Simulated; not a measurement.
# The cost of calculations on InSiH5

InSiH5 has 7 atoms, and is taken here as neutral and with spin multiplicity 3, which need not be its ground state. A run at the PBE0-D4/def2-TZVP level (117 basis functions) finished in 1.2 s, on 4 threads of an Arm Neoverse V2. Every run below took under ten seconds.

Neighbour distances: In–Si 2.59 Å, In–H 1.74 Å, Si–H 1.50 Å. Single points, computed with an electronic-structure code. Settings: def2-TZVP (117 functions); unrestricted; no search from other starts; core potential. Each run used 4 threads of an Arm Neoverse V2.

| Method | Energy (hartree) | Wall time | Notes |
| --- | --- | --- | --- |
| PBE-D4 | −482.32473 | 1.2 s | started from an earlier run |
| r²SCAN-D4 | −482.52443 | 2.2 s | started from an earlier run |
| PBE0-D4 | −482.35339 | 1.2 s |  |

No ratio to PBE-D4 is drawn for r²SCAN-D4 or PBE0-D4, because of different settings or a start from an earlier run.

The PBE0-D4 run was launched with `dft run in.yaml --threads 4 --pin off --events-out ev --progress --plain --max-ram 3916MiB`.

Each time is the wall time of a single run on a shared host, where other jobs can slow it. The program was a development build of December 2026, and later builds may differ in speed. The results hold for the settings shown, and need not be converged.
